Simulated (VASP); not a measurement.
# How long does r²SCAN take for Li2ThN2?

The system is a crystal of composition Li2ThN2. A run at the r²SCAN level (15 atoms, 5×5×5 k mesh) needed 25 min in VASP, with 1 MPI rank on an Intel Xeon Platinum 8488C (Sapphire Rapids).

Cell: 15 atoms, space group P-3, edges of 6.398, 6.398 and 5.547 Å, angles of 90°, 90° and 120°, 13.11 Å³ per atom. Single points with forces, stress and field gradients, run with VASP 6.6.1. Settings: no spin polarisation.
- LDA (plane waves to 520 eV with PAW (Li_sv, N, Th); 5×5×5 mesh): 7.0 min with 1 MPI rank on an Intel Xeon Platinum 8488C (Sapphire Rapids); gap 2.13 eV, largest force 0.183 eV/Å
- PBE+U (plane waves to 650 eV with PAW (Li_sv, N, Th); 4×4×4 mesh; U = 6 eV on Th): 4.7 min with 1 MPI rank on an Intel Xeon Platinum 8559C (Emerald Rapids); gap 2.10 eV, pressure 4.8 GPa, largest force 0.589 eV/Å
- r²SCAN (plane waves to 520 eV with PAW (Li_sv, N, Th); 5×5×5 mesh): 25 min with 1 MPI rank on an Intel Xeon Platinum 8488C (Sapphire Rapids); gap 2.64 eV, largest force 0.090 eV/Å

No ratio to PBE+U is drawn for r²SCAN, since the runs differ in hardware and settings. From LDA to r²SCAN the gap goes from 2.13 to 2.64 eV. The time of r²SCAN includes a first step with PBE, which took 5.4 min. A busy host probably lengthened the run of r²SCAN.

Each step of the r²SCAN run was launched with `mpirun -np 1 vasp_std > vasp.out`.

Each time is the wall time of a single run on a shared host, where other jobs can slow it. Gaps are read on the k mesh, which can miss the band edges. The results hold for the settings shown, and need not be converged.
